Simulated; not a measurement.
# CH4FOSn: results and run times by method

CH4FOSn has 8 atoms, and is taken here as neutral and with spin multiplicity 2. A run at the MP2/def2-SVP level (88 basis functions) needed 1.9 s, on 1 thread of an Arm Neoverse V2. Every run below took under ten seconds.

Neighbour distances include: Sn–O 2.05 Å, C–F 1.38 Å, C–O 1.33 Å, Sn–H 1.71 Å. Single points, run with an electronic-structure code. Settings: def2-SVP (88 functions); unrestricted; core potential. Hardware for each run: 1 thread of an Arm Neoverse V2.

| Method | Energy (hartree) | Correlation energy (hartree) | Wall time | Notes |
| --- | --- | --- | --- | --- |
| PBE | −429.39541 | – | 3.9 s |  |
| HF | −427.60792 | – | 1.5 s |  |
| B3LYP | −429.70118 | – | 4.8 s |  |
| MP2 | −428.20544 | −0.59752 | 1.9 s | 7 frozen orbitals |

No ratio to PBE is drawn for B3LYP or MP2, because of different settings or searches for a lower state.

The MP2 run was launched with `dft run input.yaml --threads 1 --pin off --max-ram 3480MiB --events-out events.jsonl --progress --plain --runs-dir runs`.

Times are wall-clock times, each measured once on a host shared with other jobs, which makes it rough. The program was a development build of December 2026, and later builds may differ in speed. Unless noted, its times include a search for a lower state from other starts. Results belong to these settings; their convergence is not shown here.
